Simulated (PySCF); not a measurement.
Timings for C5H6FN: BP86 and PBE0

C5H6FN (SMILES N#CC1CC(F)C1) has 13 atoms, and is taken here as neutral and with spin multiplicity 1. An NMR calculation at the PBE0/pcSseg-1 level (149 basis functions) finished in 33 s in PySCF, on 1 thread of an Intel Xeon at 2.5 GHz.

Neighbour distances: C–F 1.36 Å, C–N 1.16 Å, C–C 1.45 to 1.55 Å, C–H 1.10 Å. NMR calculations, computed with PySCF 2.14.0 (with in-house routines). Settings: pcSseg-1 (149 functions); density fitting. Each run used 1 thread of an Intel Xeon at 2.5 GHz.

Method  Mean C shielding (ppm)  Mean H shielding (ppm)  HOMO–LUMO gap (eV)  Wall time  Notes
BP86    119.3                   28.53                   7.16                42 s
PBE0    124.2                   28.37                   9.60                33 s       continuum solvent, chloroform

No ratio is drawn from the two times, since the runs differ in settings.

Each time is the wall time of a single run on a shared host, where other jobs can slow it. Results belong to these settings; their convergence is not shown here.
